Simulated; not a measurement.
# Timings for AlSiH4OCl: r²SCAN and B3LYP

AlSiH4OCl has 8 atoms, and is taken here as neutral and with spin multiplicity 1. A geometry optimisation at the B3LYP-D4/6-31G* level (80 basis functions) needed 55 s, on 1 thread of an Arm Neoverse V1. Every run below took under a minute.

Neighbour distances at the start: Al–Cl 2.18 Å, Si–O 1.68 Å, Si–H 1.48 to 1.49 Å, O–H 0.99 Å. No bond of normal length joins AlCl and SiH4O, which come within 2.77 Å. Geometry optimisation, computed with an electronic-structure code. Settings: 6-31G* (80 functions). B3LYP-D4 took 55 s on 1 thread of an Arm Neoverse V1. Result: energy −1069.85764 hartree, dipole 4.69 D.

Neighbour distances at the start: Al–Cl 2.16 Å, Si–O 1.69 Å, Si–H 1.49 to 1.50 Å, O–H 0.98 Å. No bond of normal length joins AlCl and SiH4O, which come within 2.77 Å. Geometry optimisation, run with an electronic-structure code. Settings: def2-SVP (88 functions). r²SCAN took 21 s on 2 threads of an Intel Xeon 6975P-C (Granite Rapids). Result: energy −1069.34534 hartree, dipole 4.50 D.

The B3LYP-D4/6-31G* run was launched with `dft run input.yaml --threads 1 --pin off --max-ram 2048MiB --backend cpu --events-out ev --progress --plain --runs-dir out`.

Times are wall-clock times, each measured once on a host shared with other jobs, which makes it rough. The program was a development build of December 2026, and later builds may differ in speed. Unless noted, its times include a search for a lower state from other starts. The results hold for the settings shown, and need not be converged.
